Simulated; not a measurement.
# ZrTiS6: results and run times by method

The system is a crystal of composition ZrTiS6. A run at the HSE06 level (8 atoms, 4×4×2 k mesh) took 73 s, on 4 threads of an Intel Xeon Platinum 8488C (Sapphire Rapids).

Cell: 8 atoms, space group Pm, edges of 5.079, 3.526 and 8.918 Å, angles of 90°, 97.4° and 90°, 19.80 Å³ per atom. Single points with forces, stress and bands on a path, computed with an electronic-structure code. Settings: no spin polarisation. Each run used 4 threads of an Intel Xeon Platinum 8488C (Sapphire Rapids).
- PBE (plane waves to 420 eV with PAW; 6×8×4 mesh): 9.6 s; gap 0.60 eV, pressure 1.8 GPa, largest force 0.265 eV/Å
- r²SCAN (plane waves to 500 eV with PAW; 6×8×4 mesh): 14 s; gap 0.88 eV, pressure 0.9 GPa, largest force 0.070 eV/Å
- HSE06 (plane waves to 420 eV with PAW; 4×4×2 mesh; also fields on a grid): 73 s; gap 1.48 eV, pressure −0.4 GPa, largest force 0.357 eV/Å
- PBE0 (plane waves to 420 eV with PAW; 4×4×2 mesh; also fields on a grid): 73 s; gap 2.19 eV, pressure −0.5 GPa, largest force 0.390 eV/Å

No ratio to PBE is drawn for r²SCAN, HSE06 or PBE0, since the runs differ in settings.

Starting cell: 8 atoms, space group Pm, edges of 5.012, 3.498 and 8.790 Å, angles of 90°, 97° and 90°, 19.12 Å³ per atom. Relaxation of cell and atoms, run with an electronic-structure code. Settings: plane waves to 500 eV with PAW; a 6×6×4 k mesh; no spin polarisation. r²SCAN+rVV10 took 1.8 min on 4 threads of an Intel Xeon Platinum 8488C (Sapphire Rapids). Result: relaxed volume 19.80 Å³/atom, gap 0.87 eV.

The HSE06 run was launched with `dft run input.yaml --threads 4 --pin off --max-ram 5529MiB --backend cpu --events-out ev --progress --plain --runs-dir out`.

Times are wall-clock times, each measured once on a shared host, where other jobs can slow it. The times of the program are those of a development build of December 2026. Gaps are read on the k mesh, which can miss the band edges. The results hold for the settings shown, and need not be converged.
